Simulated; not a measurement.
# How long does HSE06 take for Ga47N47Cl?

The system is a supercell of composition Ga47N47Cl with a charge of −1 per cell. A run at the HSE06 level (95 atoms, 1×1×1 shifted k mesh) needed 34 s, on one NVIDIA H100 GPU and 4 threads of an AMD EPYC 7R13 (Zen 3), building on an earlier run.

Cell: 95 atoms, edges of 11.150, 11.150 and 10.487 Å, angles of 90°, 90° and 120°, 11.88 Å³ per atom. Single points with forces, run with an electronic-structure code. Settings: a 1×1×1 shifted k mesh; no spin polarisation. Each run used one NVIDIA H100 GPU and 4 threads of an AMD EPYC 7R13 (Zen 3).

| Method | Basis | Gap (eV) | Largest force (eV/Å) | Wall time | Notes |
| --- | --- | --- | --- | --- | --- |
| PBE | PAW (an earlier set), 420 eV | 2.28 | 0.017 | 5.2 s | started from an earlier run |
| r²SCAN | PAW (an earlier set), 500 eV | 2.66 | 0.262 | 10 s |  |
| HSE06 | PAW (an earlier set), 420 eV | 3.52 | 0.325 | 34 s | started from an earlier run; also populations and analysis of states |

No ratio to PBE is drawn for r²SCAN or HSE06, since the runs differ in settings. From PBE to HSE06 the gap goes from 2.28 to 3.52 eV.

Times are wall-clock times, each measured once on a host shared with other jobs, which makes it rough. Other jobs may have used the GPU too. The program was a development build of December 2026, and later builds may differ in speed. Gaps lie between the cell's highest filled and lowest empty level on the k mesh. Results belong to these settings; their convergence is not shown here.
